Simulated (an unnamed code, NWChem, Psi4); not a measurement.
# Timings for GeHF: PBE, CCSD(T) and more

GeHF (SMILES [F][GeH]) has 3 atoms, and is taken here as neutral and with spin multiplicity 1. A run at the CCSD(T)/def2-SVPD level (69 basis functions) finished in NWChem, on 1 thread of an Intel Xeon at 2.6 GHz (Ice Lake).

Neighbour distances: Ge–F 1.76 Å, Ge–H 1.61 Å. Single points, computed with the unnamed code. Settings: STO-3G (24 functions). Hardware for each run: 1 thread of an Arm Neoverse V1.

| Method | Energy (hartree) | Correlation energy (hartree) | Wall time | Notes |
| --- | --- | --- | --- | --- |
| PBE | −2151.49571 | – | 1.3 s |  |
| SVWN5 | −2147.94616 | – | 0.84 s |  |
| r²SCAN | −2152.02113 | – | 3.3 s |  |
| HF | −2150.31455 | – | 0.16 s |  |
| B3LYP | −2151.95739 | – | 1.1 s |  |
| HSE06 | −2151.67444 | – | 1.3 s |  |
| PBE0 | −2151.68054 | – | 1.1 s |  |
| B2PLYP | −2151.54380 | – | 1.5 s | 10 frozen orbitals |
| MP2 | −2150.36985 | −0.05530 | 0.18 s | 10 frozen orbitals |
| RPA@PBE | −2150.43155 | −0.18431 | 3.3 s | 10 frozen orbitals |
| CCSD(T) | −2150.39315 | −0.07861 | 0.30 s | 10 frozen orbitals |
| CCSDT | −2150.39395 | −0.07941 | 0.58 s | 10 frozen orbitals |
| CCSDT(Q) | −2150.39472 | −0.08017 | 0.88 s | 10 frozen orbitals |
| CCSDTQ | −2150.39430 | −0.07976 | 26 s | 10 frozen orbitals |
| full CI | −2150.39425 | – | 1.4 s | 10 frozen orbitals |

On like hardware and at like settings, PBE0 took about 0.33 times as long as r²SCAN, and B2PLYP about 0.45 times. A ratio under one can come from fewer iterations or a quieter host. No ratio to r²SCAN is drawn for some of the others, because of different settings, searches for a lower state, a very short run or possibly different loads on the hosts. CCSDTQ lies 1.15 millihartree below CCSD(T).

The geometry is the same as above. Single points, computed with Psi4 1.11.

| Method | Basis | Energy (hartree) | Correlation energy (hartree) | HOMO–LUMO gap (eV) | Dipole (D) | Hardware | Notes |
| --- | --- | --- | --- | --- | --- | --- | --- |
| PBE | def2-TZVPP (93 functions) | −2177.08600 | – | 2.42 | 1.71 | 1 thread, Intel Xeon Platinum 8375C (Ice Lake) | also forces |
| r²SCAN | pcseg-1 (46 functions) | −2177.12851 | – | 2.78 | 1.84 | 1 thread, Intel Xeon Platinum 8488C (Sapphire Rapids) | also forces |
| HF | def2-TZVPP (93 functions) | −2175.43815 | – | 10.09 | 2.12 | 1 thread, Intel Xeon 6975P-C (Granite Rapids) | also forces |
| PBE0 | def2-SVP (51 functions) | −2176.74248 | – | 4.39 | 1.78 | 1 thread, Intel Xeon Platinum 8488C (Sapphire Rapids) | also forces |
| DSD-PBEP86 | def2-TZVPP (93 functions) | −2176.55118 | – | – | – | 1 thread, Intel Xeon 6975P-C (Granite Rapids) | 10 frozen orbitals; density fitting for correlation |
| MP2 | def2-TZVPP (93 functions) | −2175.92051 | −0.48236 | – | – | 1 thread, Intel Xeon 6975P-C (Granite Rapids) | 10 frozen orbitals |
| MP3 | def2-TZVPP (93 functions) | −2175.91513 | −0.47698 | – | – | 1 thread, Intel Xeon 6975P-C (Granite Rapids) | 10 frozen orbitals |
| CCSD | def2-TZVPP (93 functions) | −2175.92759 | −0.48944 | – | – | 1 thread, Intel Xeon 6975P-C (Granite Rapids) | 10 frozen orbitals |

MP2/def2-TZVPP gives 99 % of the correlation energy of CCSD/def2-TZVPP.

Neighbour distances: Ge–F 1.76 Å, Ge–H 1.61 Å. The geometry need not be a minimum. Single points, run with the unnamed code. Settings: cc-pVDZ (46 functions).

| Method | Energy (hartree) | Correlation energy (hartree) | HOMO–LUMO gap (eV) | Wall time | Hardware | Notes |
| --- | --- | --- | --- | --- | --- | --- |
| PBE | −2177.00467 | – | 2.38 | 0.43 s | 1 thread, AMD EPYC 7R13 (Zen 3) |  |
| SC-NEVPT2(2,2) | −2175.62675 | – | – | 1.0 s | 1 thread, AMD EPYC 7R13 (Zen 3) | frozen core |
| CCSDTQ | −2175.65152 | −0.29263 | – | 7.5 s | 1 × NVIDIA H100 + 2 threads, AMD EPYC 7R13 (Zen 3) | 15 frozen orbitals |

No ratio to PBE is drawn for SC-NEVPT2(2,2) or CCSDTQ, because of different hardware or a very short run.

Neighbour distances: Ge–F 1.76 Å, Ge–H 1.61 Å. Single points, run with NWChem 7.3.0.

| Method | Basis | Energy (hartree) | Correlation energy (hartree) | HOMO–LUMO gap (eV) | Dipole (D) | Hardware | Notes |
| --- | --- | --- | --- | --- | --- | --- | --- |
| SVWN5 | aug-cc-pVTZ (128 functions) | −2173.74264 | – | – | 1.79 | 1 thread, Intel Xeon Platinum 8488C (Sapphire Rapids) |  |
| r²SCAN | pcseg-1 | −2177.12865 | – | – | – | 1 thread, Intel Xeon Platinum 8259CL (Cascade Lake) | also forces |
| B3LYP | 6-31G* (52 functions) | −2177.21006 | – | 3.97 | 1.66 | 1 thread, Intel Xeon Platinum 8259CL (Cascade Lake) | Cartesian functions; also forces |
| B2PLYP | 6-311G** (68 functions) | −2176.99731 | – | – | – | 1 thread, Intel Xeon Platinum 8259CL (Cascade Lake) | 10 frozen orbitals |
| MP2 | 6-311G* (65 functions) | −2175.79707 | −0.42933 | – | – | 1 thread, Intel Xeon at 2.6 GHz (Ice Lake) | 10 frozen orbitals; also forces |
| CCSD(T) | def2-SVPD (69 functions) | −2175.48550 | −0.43260 | – | – | 1 thread, Intel Xeon at 2.6 GHz (Ice Lake) | 10 frozen orbitals |

No ratio to SVWN5/aug-cc-pVTZ is drawn for the higher levels, since the runs differ in hardware and settings.

The CCSD(T)/def2-SVPD run was launched with `nwchem a.nw > a.out`.

Each time is the wall time of a single run on a host shared with other jobs, which makes it rough. Other jobs may have used the GPU too. The times of the unnamed code are those of a development build of December 2026. Unless noted, its times include a search for a lower state from other starts. Results belong to these settings; their convergence is not shown here.
